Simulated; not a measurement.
# The cost of calculations on C5H3BrOSe

C5H3BrOSe (SMILES O=c1cc[se]cc1Br) has 11 atoms, and is taken here as neutral and with spin multiplicity 1. A run at the CCSD(T)/def2-SVP level (163 basis functions) finished in 95 s, on 4 threads of an Arm Neoverse V1. Every run below took under five minutes.

Neighbour distances include: C–Br 1.90 Å, C–Se 1.87 to 1.88 Å, C–O 1.22 Å, C–C 1.35 to 1.49 Å. Single points, run with an electronic-structure code. Each one ran with 4 threads of an Arm Neoverse V1.
- MP2 (def2-TZVPP, 324 functions; 24 frozen orbitals): 18 s; energy −5239.81638 hartree, correlation energy −1.55396 hartree
- CCSD(T) (def2-SVP, 163 functions; 24 frozen orbitals): 95 s; energy −5238.70447 hartree, correlation energy −1.36182 hartree

No ratio is drawn from the two times, since the runs differ in settings.

Another geometry was used too. Neighbour distances include: C–Br 1.90 Å, C–Se 1.86 Å, C–O 1.22 Å, C–C 1.34 to 1.47 Å. Single point, computed with an electronic-structure code. Settings: def2-SVP (163 functions); no search from other starts. r²SCAN-D4 took 3.3 s on 4 threads of an Arm Neoverse V1. Result: energy −5242.27956 hartree.

The CCSD(T)/def2-SVP run was launched with `dft run input.yaml --threads 4 --pin off --max-ram 7830MiB --events-out events.jsonl --progress --plain --runs-dir runs`.

Each time is the wall time of a single run on a host shared with other jobs, which makes it rough. The times of the program are those of a development build of December 2026. Unless noted, its times include a search for a lower state from other starts. Results belong to these settings; their convergence is not shown here.
